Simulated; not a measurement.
# Timings for C3H8Si2: r²SCAN, PBE0 and more

C3H8Si2 (SMILES [SiH3]C1=CC[SiH2]1) has 13 atoms, and is taken here as neutral and with spin multiplicity 1. A geometry optimisation at the PBE0-D4/def2-SVP level (118 basis functions) needed 28 s, on 2 threads of an Arm Neoverse V1. Every run below took under a minute.

Neighbour distances: Si–C 1.87 to 1.93 Å, C–C 1.34 to 1.50 Å, Si–H 1.46 to 1.47 Å, C–H 1.08 to 1.09 Å. Single points, computed with an electronic-structure code. Each run used 2 threads of an Intel Xeon.
- r²SCAN-D4 (def2-SVP, 118 functions; no search from other starts): 1.8 s; energy −697.66757 hartree
- HF (STO-3G, 41 functions): 0.27 s; energy −688.04006 hartree

No cost ratio is given, since the runs differ in settings.

Neighbour distances at the start: Si–C 1.81 to 1.87 Å, C–C 1.35 to 1.65 Å, Si–H 1.46 to 1.53 Å, C–H 1.04 to 1.08 Å. Geometry optimisation, run with an electronic-structure code. Settings: def2-SVP (118 functions). PBE0-D4 took 28 s on 2 threads of an Arm Neoverse V1. Result: energy −697.41989 hartree, dipole 1.16 D.

The PBE0-D4/def2-SVP run was launched with `dft run input.yaml --threads 2 --pin off --max-ram 3072MiB --backend cpu --events-out ev --progress --plain --runs-dir out`.

Each time is the wall time of a single run on a host shared with other jobs, which makes it rough. The program was a development build of December 2026, and later builds may differ in speed. Unless noted, its times include a search for a lower state from other starts. Results belong to these settings; their convergence is not shown here.
